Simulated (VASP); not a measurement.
What PBE and r²SCAN cost for NaRhH3

The system is a crystal of composition NaRhH3. A run at the r²SCAN+SOC level (5 atoms, 5×5×5 k mesh) took 5.0 min in VASP, with 1 MPI rank on an Intel Xeon Platinum 8375C (Ice Lake).

Starting cell: 5 atoms, space group Pm-3m, edges of 3.478 Å, angles of 90°, 8.42 Å³ per atom. Relaxation of cell and atoms, run with VASP 6.6.1. Further output: populations. Settings: plane waves to 500 eV with PAW (H, Na_pv, Rh_pv); a 6×6×6 k mesh; noncollinear spin. PBE+SOC took 7.8 min with 1 MPI rank on an AMD EPYC (Zen 3). Result: relaxed volume 8.85 Å³/atom.

Another cell: 5 atoms, space group Pm-3m, edges of 3.528 Å, angles of 90°, 8.78 Å³ per atom. Single point with populations and fields on a grid, computed with VASP 6.6.1. Settings: plane waves to 550 eV with PAW (H, Na_pv, Rh_pv); a 5×5×5 k mesh; noncollinear spin. r²SCAN+SOC took 5.0 min with 1 MPI rank on an Intel Xeon Platinum 8375C (Ice Lake). Result: pressure −1.1 GPa.

The time of r²SCAN+SOC includes a first step with PBE, which took 58 s.

Each step of the r²SCAN+SOC run was launched with:
    mpirun -np 1 vasp_ncl > vasp.out

Each time is the wall time of a single run on a shared host, where other jobs can slow it. The results hold for the settings shown, and need not be converged.
